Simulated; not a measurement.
# Timings for C6H5Br: HF and r²SCAN

C6H5Br (SMILES C#CC(=C)C=CBr) has 12 atoms, and is taken here as neutral and with spin multiplicity 1. A run at the r²SCAN-D4/def2-SVP level (141 basis functions) needed 3.3 s, on 2 threads of an Intel Xeon Platinum 8488C (Sapphire Rapids).

Neighbour distances: C–Br 1.89 Å, C–C 1.20 to 1.46 Å, C–H 1.05 to 1.08 Å. Single points, computed with an electronic-structure code. Each one ran with 2 threads of an Intel Xeon Platinum 8488C (Sapphire Rapids).
- r²SCAN-D4 (def2-SVP, 141 functions; no search from other starts): 3.3 s; energy −2805.05659 hartree, HOMO–LUMO gap 3.71 eV
- HF (STO-3G, 53 functions): 0.75 s; energy −2771.84065 hartree

No ratio is drawn from the two times, since the runs differ in settings.

The r²SCAN-D4/def2-SVP run was launched with `dft run input.yaml --threads 2 --pin off --max-ram 5220MiB --events-out events.jsonl --progress --plain --runs-dir runs`.

Times are wall-clock times, each measured once on a host shared with other jobs, which makes it rough. The times of the program are those of a development build of December 2026. Unless noted, its times include a search for a lower state from other starts. The results hold for the settings shown, and need not be converged.
